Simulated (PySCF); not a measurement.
# The cost of calculations on CHEuS2

CHEuS2 has 5 atoms, and is taken here with a charge of +2 and with spin multiplicity 1. A run at the CAM-B3LYP level (88 basis functions) needed 8.8 s in PySCF, on 2 threads of an Intel Xeon Platinum 8259CL (Cascade Lake), building on an earlier run.

Neighbour distances: Eu–S 2.58 Å, Eu–C 2.73 Å, C–S 1.73 Å, C–H 1.12 Å. Single points with forces, run with PySCF 2.14.0. Settings: Eu lcecp-1-SVP with ECP52, S def2-SVP, C def2-SVP, H def2-SVP (88 functions); density fitting; 6 f electrons in the core, outside the multiplicity; started from an earlier run. Hardware for each run: 2 threads of an Intel Xeon Platinum 8259CL (Cascade Lake).

| Method | Energy (hartree) | HOMO–LUMO gap (eV) | Wall time |
| --- | --- | --- | --- |
| PBE | −869.13585 | 3.05 | 7.0 s |
| TPSS | −869.57444 | 3.21 | 11 s |
| HF | −867.52934 | 9.79 | 3.5 s |
| CAM-B3LYP | −869.45001 | 6.86 | 8.8 s |

No ratio to PBE is drawn for TPSS or CAM-B3LYP, because of a start from an earlier run.

The CAM-B3LYP run was launched with `OMP_NUM_THREADS=2 python run.py`.

Each time is the wall time of a single run on a shared host, where other jobs can slow it. Results belong to these settings; their convergence is not shown here.
